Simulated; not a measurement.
# Timings for NH5Br: PBE, CCSD(T) and more

NH5Br (SMILES Br.[NH4+]) has 7 atoms, and is taken here with a charge of +1 and with spin multiplicity 1. A run at the CCSD(T)/def2-TZVPPD level (179 basis functions) took 45 s, on 2 threads of an Arm Neoverse V1. Every run below took under a minute.

Neighbour distances: Br–H 1.43 Å, N–H 1.02 to 1.05 Å. No bond of normal length joins NH4 and HBr, which come within 2.31 Å. Single points, run with an electronic-structure code. Each run used 2 threads of an Arm Neoverse V1.

| Method | Basis | Energy (hartree) | Correlation energy (hartree) | HOMO–LUMO gap (eV) | Wall time | Notes |
| --- | --- | --- | --- | --- | --- | --- |
| PBE-D4 | def2-TZVPPD (179 functions) | −2631.23601 | – | – | 1.8 s |  |
| revPBE-D4 | def2-TZVPPD (179 functions) | −2631.46723 | – | – | 1.8 s |  |
| B97M-V | def2-TZVPPD (179 functions) | −2631.22122 | – | – | 7.0 s |  |
| r²SCAN-D4 | def2-TZVPPD (179 functions) | −2631.64619 | – | – | 3.3 s |  |
| HF | STO-3G (28 functions) | −2601.11243 | – | – | 0.10 s |  |
| HSE06-D4 | def2-TZVPPD (179 functions) | −2631.33370 | – | – | 2.6 s |  |
| PBE0-D4 | def2-TZVPPD (179 functions) | −2631.33271 | – | 7.82 | 2.2 s |  |
| ωB97M-V | def2-TZVPPD (179 functions) | −2631.51046 | – | – | 8.0 s |  |
| B2PLYP | def2-TZVPPD (179 functions) | −2631.26387 | – | – | 4.1 s | 10 frozen orbitals |
| MP2 | def2-QZVPPD (326 functions) | −2630.48524 | −0.85671 | – | 13 s | 10 frozen orbitals |
| CCSD(T) | def2-TZVPPD (179 functions) | −2630.14197 | −0.56525 | – | 45 s | 10 frozen orbitals |

On like hardware and at like settings, ωB97M-V/def2-TZVPPD took about 4.6 times as long as PBE-D4/def2-TZVPPD, B2PLYP/def2-TZVPPD about 2.3 times and CCSD(T)/def2-TZVPPD about 26 times. No ratio to PBE-D4/def2-TZVPPD is drawn for MP2/def2-QZVPPD, since the runs differ in settings.

The CCSD(T)/def2-TZVPPD run was launched with `dft run in.yaml --threads 2 --pin off --events-out ev --progress --plain --max-ram 5222MiB`.

Times are wall-clock times, each measured once on a shared host, where other jobs can slow it. The program was a development build of December 2026, and later builds may differ in speed. Unless noted, its times include a search for a lower state from other starts. Results belong to these settings; their convergence is not shown here.
